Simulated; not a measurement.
# How long does PBE0 take for Al7As7?

Al7As7 has 14 atoms, and is taken here with a charge of +1 and with spin multiplicity 2. A run at the PBE0-D4/def2-TZVP level (595 basis functions) needed 30 s, on one NVIDIA H100 GPU and 2 threads of an AMD EPYC 7R13 (Zen 3). Every run below took under a minute.

Neighbour distances: Al–As 2.33 to 2.79 Å, Al–Al 2.68 to 3.00 Å. Single points, run with an electronic-structure code. Settings: def2-TZVP (595 functions); unrestricted; no search from other starts; density fitting. Each one ran with one NVIDIA H100 GPU and 2 threads of an AMD EPYC 7R13 (Zen 3).
- PBE-D4 (started from an earlier run): 31 s; energy −17345.26893 hartree
- LC-ωPBE (started from an earlier run): 31 s; energy −17345.65585 hartree
- PBE0-D4: 30 s; energy −17345.85250 hartree

No ratio to PBE-D4 is drawn for LC-ωPBE or PBE0-D4, because of different settings or a start from an earlier run. A busy host probably lengthened the runs of PBE-D4, LC-ωPBE and PBE0-D4.

The PBE0-D4 run was launched with `dft run in.yaml --threads 2 --pin off --events-out ev --progress --plain --max-ram 32768MiB --backend cuda --devices 0, --max-vram 18GiB`.

Times are wall-clock times, each measured once on a host shared with other jobs, which makes it rough. Other jobs may have used the GPU too. The times of the program are those of a development build of December 2026. Results belong to these settings; their convergence is not shown here.
